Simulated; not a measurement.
# CH3OSn at 2 levels of theory: results, times and hardware

CH3OSn (SMILES [O-][CH2][SnH]) has 6 atoms, and is taken here with a charge of −1 and with spin multiplicity 3, which need not be its ground state. A run at the r²SCAN-D4/def2-SVPD level (99 basis functions) finished in 6.6 s, on 1 thread of an Intel Xeon at 2.5 GHz (Skylake/Cascade Lake). Every run below took under ten seconds.

Neighbour distances: Sn–C 2.53 Å, C–O 1.27 Å, Sn–H 1.89 Å, C–H 1.10 Å. Single points, run with an electronic-structure code. Settings: unrestricted. Each run used 1 thread of an Intel Xeon at 2.5 GHz (Skylake/Cascade Lake).

| Method | Basis | Energy (hartree) | Wall time | Notes |
| --- | --- | --- | --- | --- |
| r²SCAN-D4 | def2-SVPD (99 functions) | −329.34532 | 6.6 s | no search from other starts; core potential |
| HF | STO-3G (40 functions) | −6076.03472 | 3.6 s |  |

No cost ratio is given, since the runs differ in settings.

The r²SCAN-D4/def2-SVPD run was launched with `dft run input.yaml --threads 1 --pin off --max-ram 2610MiB --events-out events.jsonl --progress --plain --runs-dir runs`.

Times are wall-clock times, each measured once on a shared host, where other jobs can slow it. The times of the program are those of a development build of December 2026. Unless noted, its times include a search for a lower state from other starts. The results hold for the settings shown, and need not be converged.
